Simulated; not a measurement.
Timings for CH2SSi2: HF and r²SCAN

CH2SSi2 (SMILES C=[Si]=[Si]=S) has 6 atoms, and is taken here as neutral and with spin multiplicity 1. A run at the r²SCAN-D4/def2-SVP level (78 basis functions) took 1.4 s, on 2 threads of an Arm Neoverse V1.

Neighbour distances: Si–S 2.05 Å, Si–Si 2.28 Å, Si–C 1.77 Å, C–H 1.08 Å. Single points, run with an electronic-structure code. Each run used 2 threads of an Arm Neoverse V1.

Method     Basis                    Energy (hartree)  Wall time  Notes
r²SCAN-D4  def2-SVP (78 functions)  −1015.95807       1.4 s      no search from other starts
HF         STO-3G (34 functions)    −1002.73768       0.22 s

No cost ratio is given, since the runs differ in settings.

The r²SCAN-D4/def2-SVP run was launched with:
    dft run input.yaml --threads 2 --pin off --max-ram 4350MiB --events-out events.jsonl --progress --plain --runs-dir runs

Times are wall-clock times, each measured once on a shared host, where other jobs can slow it. The times of the program are those of a development build of December 2026. Unless noted, its times include a search for a lower state from other starts. The results hold for the settings shown, and need not be converged.
